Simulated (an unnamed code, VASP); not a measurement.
# What PBE and HSE06 cost for BaCdSbF

The system is a crystal of composition BaCdSbF. A run at the HSE06 level (8 atoms, 4×4×2 k mesh) needed 3.7 min in the unnamed code, on one NVIDIA H100 GPU and 2 threads of an AMD EPYC 7R13 (Zen 3).

Cell: 8 atoms, space group P4/nmm, edges of 4.615, 4.615 and 9.799 Å, angles of 90°, 26.09 Å³ per atom. Single points with forces and stress, computed with the unnamed code. Settings: no spin polarisation.

| Method | Basis | k mesh | Gap (eV) | Pressure (GPa) | Largest force (eV/Å) | Wall time | Hardware | Notes |
| --- | --- | --- | --- | --- | --- | --- | --- | --- |
| PBE | PAW, 420 eV | 6×6×4 | 0.30 | 1.0 | 0.170 | 27 s | 2 threads, AMD EPYC 7R13 (Zen 3) | also bands on a path and fields on a grid |
| r²SCAN | PAW, 500 eV | 4×4×2 | 0.58 | 0.0 | 0.048 | 13 s | 2 threads, Arm Neoverse V1 |  |
| HSE06 | PAW, 420 eV | 4×4×2 | 0.90 | 0.1 | 0.034 | 3.7 min | 1 × NVIDIA H100 + 2 threads, AMD EPYC 7R13 (Zen 3) | also bands on a path |
| PBE0 | PAW, 420 eV | 4×4×2 | 1.53 | 0.0 | 0.030 | 3.4 min | 1 × NVIDIA H100 + 2 threads, AMD EPYC 7R13 (Zen 3) | also bands on a path and fields on a grid |

No ratio to PBE is drawn for r²SCAN, HSE06 or PBE0, since the runs differ in hardware and settings.

Starting cell: 8 atoms, space group P4/nmm, edges of 4.706, 4.706 and 9.994 Å, angles of 90°, 27.67 Å³ per atom. Relaxation of the atoms, run with VASP 6.6.1. Settings: plane waves to 520 eV with PAW (Ba_sv, Cd, F, Sb); a 6×6×4 k mesh; no spin polarisation; r²SCAN with 1 MPI rank on an AMD EPYC (Zen 5). Result: gap 0.50 eV.

r²SCAN includes a first step with PBE.

Each step of the r²SCAN (VASP) run was launched with `mpirun -np 1 vasp_std > vasp.out`.

Each time is the wall time of a single run on a host shared with other jobs, which makes it rough. Other jobs may have used the GPU too. The times of the unnamed code are those of a development build of December 2026. Gaps are read on the k mesh, which can miss the band edges. Results belong to these settings; their convergence is not shown here.
